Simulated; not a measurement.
# Mn3ZnC: results and run times by method

The system is a crystal of composition Mn3ZnC. A run at the r²SCAN level (5 atoms, 10×10×10 k mesh) took 49 s, on 1 thread of an AMD EPYC 7B13 (Zen 3).

Cell: 5 atoms, space group Pm-3m, edges of 3.876 Å, angles of 90°, 11.64 Å³ per atom. Single points with forces, stress and populations, computed with an electronic-structure code. Settings: a 10×10×10 k mesh; spin-polarised.
- LDA (plane waves to 420 eV with PAW): 11 s on 2 threads of an Intel Xeon 6975P-C (Granite Rapids); no gap, pressure −15.6 GPa, net moment 6.76 μB
- PBE (plane waves to 420 eV with PAW): 15 s on 2 threads of an Arm Neoverse V2; no gap, pressure −1.3 GPa, net moment 7.01 μB
- r²SCAN (plane waves to 500 eV with PAW): 49 s on 1 thread of an AMD EPYC 7B13 (Zen 3); no gap, pressure 10.6 GPa, net moment 9.39 μB

No ratio to PBE is drawn for r²SCAN, since the runs differ in hardware and settings.

The r²SCAN run was launched with `dft run input.yaml --threads 1 --pin off --max-ram 2560MiB --backend cpu --events-out ev --progress --plain --runs-dir out`.

Times are wall-clock times, each measured once on a host shared with other jobs, which makes it rough. The program was a development build of December 2026, and later builds may differ in speed. With spin, its times can include a search for a lower state. Some runs may not have reached the lowest state. The results hold for the settings shown, and need not be converged.
